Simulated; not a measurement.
# The cost of calculations on Y3ScO6

The system is a periodic cell of composition Y3ScO6. A run at the r²SCAN level (80 atoms, 1×1×1 shifted k mesh) needed 7.5 s, on one NVIDIA H100 GPU and 4 threads of an AMD EPYC 7R13 (Zen 3). Every run below took under a minute.

Cell: 80 atoms, space group P1, edges of 10.359 Å, angles of 90°, 13.89 Å³ per atom. Single point with forces, populations and analysis of states, computed with an electronic-structure code. Settings: plane waves to 500 eV with PAW; a 1×1×1 shifted k mesh; no spin polarisation; symmetry off. r²SCAN took 7.5 s on one NVIDIA H100 GPU and 4 threads of an AMD EPYC 7R13 (Zen 3). Result: gap 5.00 eV, largest force 0.094 eV/Å.

Starting cell: 80 atoms, space group P1, edges of 10.355 Å, angles of 90°, 13.88 Å³ per atom. Relaxation of the atoms and part of the cell, run with an electronic-structure code. Further output: populations and fields on a grid. Settings: plane waves to 420 eV with PAW; a 1×1×1 shifted k mesh; no spin polarisation; symmetry off. PBEsol took 12 s on one NVIDIA H100 GPU and 4 threads of an AMD EPYC 7R13 (Zen 3). Result: relaxed volume 13.89 Å³/atom, gap 4.43 eV.

The r²SCAN run was launched with `dft run in.yaml --threads 4 --pin off --max-ram 42750MiB --runs-dir r --events-out ev --progress --plain --backend cuda --devices 0, --max-vram 37GiB`.

Times are wall-clock times, each measured once on a host shared with other jobs, which makes it rough. Other jobs may have used the GPU too. The times of the program are those of a development build of December 2026. Gaps are read on the k mesh, which can miss the band edges. The results hold for the settings shown, and need not be converged.
